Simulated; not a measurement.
# The cost of calculations on B4N4H16

B4N4H16 has 24 atoms, and is taken here as neutral and with spin multiplicity 3, which need not be its ground state. A run at the PBE0-D4/def2-TZVP level (344 basis functions) needed 2.1 min, on 4 threads of an Arm Neoverse V1.

Neighbour distances: B–N 1.59 to 1.60 Å, N–H 1.02 to 1.03 Å, B–H 1.22 to 1.23 Å. Single points, run with an electronic-structure code. Settings: def2-TZVP (344 functions); unrestricted; no search from other starts. Each one ran with 4 threads of an Arm Neoverse V1.
- PBE-D4 (started from an earlier run): 15 s; energy −327.67701 hartree
- PBE0-D4: 2.1 min; energy −327.69981 hartree

No ratio is drawn from the two times, since the runs differ in settings.

The PBE0-D4 run was launched with `dft run in.yaml --threads 4 --pin off --events-out ev --progress --plain --max-ram 4787MiB`.

Each time is the wall time of a single run on a shared host, where other jobs can slow it. The program was a development build of December 2026, and later builds may differ in speed. Results belong to these settings; their convergence is not shown here.
